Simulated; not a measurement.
# C8H14 at 3 levels of theory: results, times and hardware

C8H14 (SMILES CCC1=CC(C)CC1) has 22 atoms, and is taken here as neutral and with spin multiplicity 1. A run at the PBE0-D4/def2-TZVP level (332 basis functions) finished in 18 s, on 2 threads of an AMD EPYC 7R43 (Zen 3). Every run below took under a minute.

Neighbour distances: C–C 1.32 to 1.54 Å, C–H 1.08 to 1.09 Å. Single points, run with an electronic-structure code. Each one ran with 2 threads of an AMD EPYC 7R43 (Zen 3).

| Method | Basis | Energy (hartree) | HOMO–LUMO gap (eV) | Wall time | Notes |
| --- | --- | --- | --- | --- | --- |
| r²SCAN-D4 | def2-SVP (182 functions) | −312.84603 | 5.72 | 5.4 s | no search from other starts |
| HF | STO-3G (54 functions) | −307.41710 | – | 0.64 s |  |

No cost ratio is given, since the runs differ in settings.

Another geometry was used too. Neighbour distances: C–C 1.35 to 1.55 Å, C–H 1.10 to 1.11 Å. Single point, run with an electronic-structure code. Settings: def2-TZVP (332 functions). PBE0-D4 took 18 s on 2 threads of an AMD EPYC 7R43 (Zen 3). Result: energy −313.01023 hartree.

The PBE0-D4/def2-TZVP run was launched with `dft run input.yaml --threads 2 --pin off --max-ram 5220MiB --events-out events.jsonl --progress --plain --runs-dir runs`.

Times are wall-clock times, each measured once on a host shared with other jobs, which makes it rough. The times of the program are those of a development build of December 2026. Unless noted, its times include a search for a lower state from other starts. The results hold for the settings shown, and need not be converged.
